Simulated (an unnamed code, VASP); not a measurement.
# Sr4Ca2F12: results and run times by method

The system is an interface cell of composition Sr4Ca2F12. A run at the HSE06 level (18 atoms, 4×4×1 k mesh) took 8.5 s in the unnamed code, on one NVIDIA GB300 GPU and 8 threads of an Arm Neoverse V2.

Cell: 18 atoms, edges of 4.072, 4.072 and 16.780 Å, angles of 90°. Single point with forces, populations and analysis of states, computed with the unnamed code. Settings: plane waves to 420 eV with PAW; a 4×4×1 k mesh; no spin polarisation. HSE06 took 8.5 s on one NVIDIA GB300 GPU and 8 threads of an Arm Neoverse V2. Result: gap 8.84 eV.

The cell is the same as above. Single point with forces and stress, run with VASP 6.6.1. Settings: plane waves to 520 eV with PAW (Ca_sv, F, Sr_sv); a 6×6×1 k mesh; no spin polarisation. PBEsol result: gap 6.59 eV, largest force 0.013 eV/Å.

Times are wall-clock times, each measured once on a host shared with other jobs, which makes it rough. Other jobs may have used the GPU too. The times of the unnamed code are those of a development build of December 2026. Gaps lie between the cell's highest filled and lowest empty level on the k mesh. Results belong to these settings; their convergence is not shown here.
